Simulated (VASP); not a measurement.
# Mg11PbF24: results and run times by method

The system is a supercell of composition Mg11PbF24. A run at the r²SCAN level (36 atoms, 3×3×2 k mesh) needed 4.5 min in VASP, on one NVIDIA H100 GPU and 1 MPI rank on an AMD EPYC 7R13 (Zen 3).

Cell: 36 atoms, edges of 6.541, 6.541 and 9.156 Å, angles of 90°, 10.88 Å³ per atom. Single points with forces and stress, computed with VASP 6.6.1. Settings: a 3×3×2 k mesh; no spin polarisation.
- PBE (plane waves to 520 eV with PAW (F, Mg, Pb_d)): 11 min with 1 MPI rank on an AMD EPYC (Zen 5); gap 4.79 eV, pressure 11.5 GPa, largest force 0.065 eV/Å
- r²SCAN (plane waves to 580 eV with PAW (F, Mg, Pb_d); also field gradients): 4.5 min on one NVIDIA H100 GPU and 1 MPI rank on an AMD EPYC 7R13 (Zen 3); gap 5.23 eV, pressure 6.2 GPa, largest force 0.194 eV/Å

No cost ratio is given, since the runs differ in hardware and settings. The time of r²SCAN includes a first step with PBE, which took 2.1 min. A busy host probably lengthened the run of r²SCAN.

Each step of the r²SCAN run was launched with `mpirun -np 1 vasp_std > vasp.out`.

Times are wall-clock times, each measured once on a shared host, where other jobs can slow it. Other jobs may have used the GPU too. Gaps lie between the cell's highest filled and lowest empty level on the k mesh. The results hold for the settings shown, and need not be converged.
